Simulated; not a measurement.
# Timings for AlNH5S: HF and r²SCAN

AlNH5S has 8 atoms, and is taken here with a charge of −1 and with spin multiplicity 1. A run at the r²SCAN-D4/def2-SVPD level (111 basis functions) finished in 3.3 s, on 2 threads of an Arm Neoverse N1. Every run below took under ten seconds.

Neighbour distances include: Al–S 2.41 Å, N–S 1.78 Å, Al–N 2.16 Å, Al–H 1.60 to 1.63 Å. Single points, computed with an electronic-structure code. Hardware for each run: 2 threads of an Arm Neoverse N1.

| Method | Basis | Energy (hartree) | Wall time | Notes |
| --- | --- | --- | --- | --- |
| r²SCAN-D4 | def2-SVPD (111 functions) | −698.08423 | 3.3 s | no search from other starts |
| HF | STO-3G (28 functions) | −688.65694 | 0.16 s |  |

No cost ratio is given, since the runs differ in settings.

The r²SCAN-D4/def2-SVPD run was launched with `dft run input.yaml --threads 2 --pin off --max-ram 4350MiB --events-out events.jsonl --progress --plain --runs-dir runs`.

Each time is the wall time of a single run on a host shared with other jobs, which makes it rough. The program was a development build of December 2026, and later builds may differ in speed. Unless noted, its times include a search for a lower state from other starts. Results belong to these settings; their convergence is not shown here.
